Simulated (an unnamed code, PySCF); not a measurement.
# The cost of calculations on C5H7F3S

C5H7F3S (SMILES FC(F)(F)C1CCSC1) has 16 atoms, and is taken here as neutral and with spin multiplicity 1. A run at the CCSD(T)/def2-SVP level (165 basis functions) took 98 s in the unnamed code, on 4 threads of an Arm Neoverse V1.

Neighbour distances: C–S 1.83 Å, C–F 1.34 Å, C–C 1.51 to 1.53 Å, C–H 1.10 Å. Single points, run with the unnamed code. Each one ran with 4 threads of an Arm Neoverse V1.

| Method | Basis | Energy (hartree) | Correlation energy (hartree) | Wall time | Notes |
| --- | --- | --- | --- | --- | --- |
| MP2 | def2-TZVPP (388 functions) | −891.25058 | −1.74955 | 17 s | 13 frozen orbitals |
| CCSD(T) | def2-SVP (165 functions) | −890.24276 | −1.46787 | 98 s | 13 frozen orbitals |

No cost ratio is given, since the runs differ in settings.

Another geometry was used too. Neighbour distances: C–S 1.82 to 1.83 Å, C–F 1.34 Å, C–C 1.52 to 1.53 Å, C–H 1.09 Å. NMR calculation, computed with PySCF 2.14.0 (with in-house routines). Settings: pcSseg-1 (195 functions); density fitting; CAM-B3LYP. Result: mean C shielding 125.9 ppm, mean H shielding 29.05 ppm, HOMO–LUMO gap 9.61 eV.

Another geometry was used too. Neighbour distances: C–S 1.83 Å, C–F 1.34 Å, C–C 1.52 to 1.53 Å, C–H 1.09 to 1.10 Å. Single point, run with the unnamed code. Settings: def2-SVP (165 functions); no search from other starts. r²SCAN-D4 took 2.9 s on 4 threads of an Arm Neoverse V1. Result: energy −891.72897 hartree.

The CCSD(T)/def2-SVP run was launched with `dft run input.yaml --threads 4 --pin off --max-ram 7830MiB --events-out events.jsonl --progress --plain --runs-dir runs`.

Each time is the wall time of a single run on a host shared with other jobs, which makes it rough. The unnamed code was a development build of December 2026, and later builds may differ in speed. Unless noted, its times include a search for a lower state from other starts. The results hold for the settings shown, and need not be converged.
